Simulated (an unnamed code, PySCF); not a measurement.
# Timings for C4H11O: r²SCAN and more

C4H11O (SMILES CCC[OH+]C) has 16 atoms, and is taken here with a charge of +1 and with spin multiplicity 1.

Neighbour distances: C–O 1.44 to 1.47 Å, C–C 1.52 to 1.53 Å, O–H 0.99 Å, C–H 1.09 Å. Single points, run with the unnamed code. Each one ran with 2 threads of an Intel Xeon 6975P-C (Granite Rapids).

| Method | Basis | Energy (hartree) | Wall time | Notes |
| --- | --- | --- | --- | --- |
| r²SCAN-D4 | def2-SVP (125 functions) | −233.65652 | 1.3 s | no search from other starts |
| HF | STO-3G (36 functions) | −229.69269 | 0.16 s |  |

No ratio is drawn from the two times, since the runs differ in settings.

Another geometry was used too. Neighbour distances: C–O 1.46 to 1.50 Å, C–C 1.50 to 1.53 Å, O–H 0.97 Å, C–H 1.09 to 1.10 Å. NMR calculation, run with PySCF 2.14.0 (with in-house routines). Settings: pcSseg-1 (140 functions); density fitting; PBE0. Result: mean C shielding 136.9 ppm, mean H shielding 28.02 ppm, HOMO–LUMO gap 8.92 eV.

The r²SCAN-D4/def2-SVP run was launched with `dft run input.yaml --threads 2 --pin off --max-ram 4350MiB --events-out events.jsonl --progress --plain --runs-dir runs`.

Times are wall-clock times, each measured once on a shared host, where other jobs can slow it. The times of the unnamed code are those of a development build of December 2026. Unless noted, its times include a search for a lower state from other starts. The results hold for the settings shown, and need not be converged.
